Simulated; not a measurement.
# Timings for C3H12N2Si: PBE, CCSD(T) and more

C3H12N2Si has 18 atoms, and is taken here with a charge of +1 and with spin multiplicity 2. A run at the CCSD(T)/def2-TZVPP level (365 basis functions) took 70 s, on one NVIDIA H100 GPU and 2 threads of an AMD EPYC 7R13 (Zen 3).

Neighbour distances include: Si–N 1.73 Å, Si–C 1.87 to 1.88 Å, N–N 1.41 Å, N–H 1.01 Å. Single points, computed with an electronic-structure code. Settings: unrestricted.

| Method | Basis | Energy (hartree) | Correlation energy (hartree) | Wall time | Hardware | Notes |
| --- | --- | --- | --- | --- | --- | --- |
| PBE-D4 | def2-TZVPP (365 functions) | −519.91484 | – | 8.5 s | 1 × NVIDIA H100 + 2 threads, AMD EPYC 7R13 (Zen 3) |  |
| r²SCAN-D4 | def2-TZVPP (365 functions) | −520.19976 | – | 10 s | 1 × NVIDIA H100 + 2 threads, AMD EPYC 7R13 (Zen 3) |  |
| B3LYP-D4 | def2-TZVPP (365 functions) | −520.40572 | – | 6.0 s | 1 × NVIDIA H100 + 2 threads, AMD EPYC 7R13 (Zen 3) |  |
| PBE0-D4 | def2-TZVPP (365 functions) | −519.96644 | – | 5.5 s | 1 × NVIDIA H100 + 2 threads, AMD EPYC 7R13 (Zen 3) |  |
| ωB97M-V | def2-TZVPP (365 functions) | −520.20605 | – | 17 s | 1 × NVIDIA H100 + 2 threads, AMD EPYC 7R13 (Zen 3) |  |
| B2PLYP | def2-TZVPP (365 functions) | −520.02008 | – | 6.5 s | 1 × NVIDIA H100 + 2 threads, AMD EPYC 7R13 (Zen 3) | 10 frozen orbitals |
| MP2 | def2-QZVPP (715 functions) | −519.39205 | −1.10247 | 8.0 s | 1 × NVIDIA H100 + 2 threads, AMD EPYC 7R13 (Zen 3) | 10 frozen orbitals |
| RPA@HF | def2-SVP (148 functions) | −518.90596 | −1.00927 | 1.9 s | 4 threads, AMD EPYC 9R45 (Zen 5) | 10 frozen orbitals |
| CCSD(T) | def2-TZVPP (365 functions) | −519.41972 | −1.15028 | 70 s | 1 × NVIDIA H100 + 2 threads, AMD EPYC 7R13 (Zen 3) | 10 frozen orbitals |

No ratio to PBE-D4/def2-TZVPP is drawn for the higher levels, because of different hardware or settings or searches for a lower state.

The CCSD(T)/def2-TZVPP run was launched with `dft run in.yaml --threads 2 --pin off --events-out ev --progress --plain --max-ram 22528MiB --backend cuda --devices 0, --max-vram 18GiB`.

Times are wall-clock times, each measured once on a shared host, where other jobs can slow it. Other jobs may have used the GPU too. The times of the program are those of a development build of December 2026. Unless noted, its times include a search for a lower state from other starts. Results belong to these settings; their convergence is not shown here.
